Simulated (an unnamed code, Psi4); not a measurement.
# SiH3Se: results and run times by method

SiH3Se (SMILES [SiH2+][SeH]) has 5 atoms, and is taken here with a charge of +1 and with spin multiplicity 1. A run at the CCSD(T)/def2-TZVPP level (132 basis functions) finished in 10 s in the unnamed code, on 2 threads of an Arm Neoverse V1.

Neighbour distances: Si–Se 2.16 Å, Se–H 1.48 Å, Si–H 1.47 Å. Single points, run with the unnamed code. Settings: def2-TZVPP (132 functions). Hardware for each run: 2 threads of an Arm Neoverse V1.

| Method | Energy (hartree) | Correlation energy (hartree) | HOMO–LUMO gap (eV) | Wall time | Notes |
| --- | --- | --- | --- | --- | --- |
| PBE-D4 | −2692.05280 | – | – | 0.95 s |  |
| r²SCAN-D4 | −2692.52307 | – | – | 2.5 s |  |
| B3LYP-D4 | −2692.62754 | – | – | 1.5 s |  |
| PBE0-D4 | −2692.15644 | – | 5.40 | 1.5 s |  |
| ωB97M-V | −2692.39761 | – | – | 4.9 s |  |
| CCSD(T) | −2690.68004 | −0.41574 | – | 10 s | 14 frozen orbitals |

On like hardware and at like settings, ωB97M-V took about 2.0 times as long as r²SCAN-D4, and CCSD(T) about 4.1 times.

Another geometry was used too. Neighbour distances: Si–Se 2.27 Å, Se–H 1.47 Å, Si–H 1.49 Å. Single points, run with Psi4 1.11. Settings: cc-pVTZ (119 functions).

| Method | Energy (hartree) | HOMO–LUMO gap (eV) | Notes |
| --- | --- | --- | --- |
| TPSS | −2692.54236 | 2.11 | also forces |
| HSE06 | −2692.17137 | 2.91 |  |

The CCSD(T)/def2-TZVPP run was launched with `dft run in.yaml --threads 2 --pin off --events-out ev --progress --plain --max-ram 4352MiB`.

Times are wall-clock times, each measured once on a shared host, where other jobs can slow it. The unnamed code was a development build of December 2026, and later builds may differ in speed. Unless noted, its times include a search for a lower state from other starts. The results hold for the settings shown, and need not be converged.
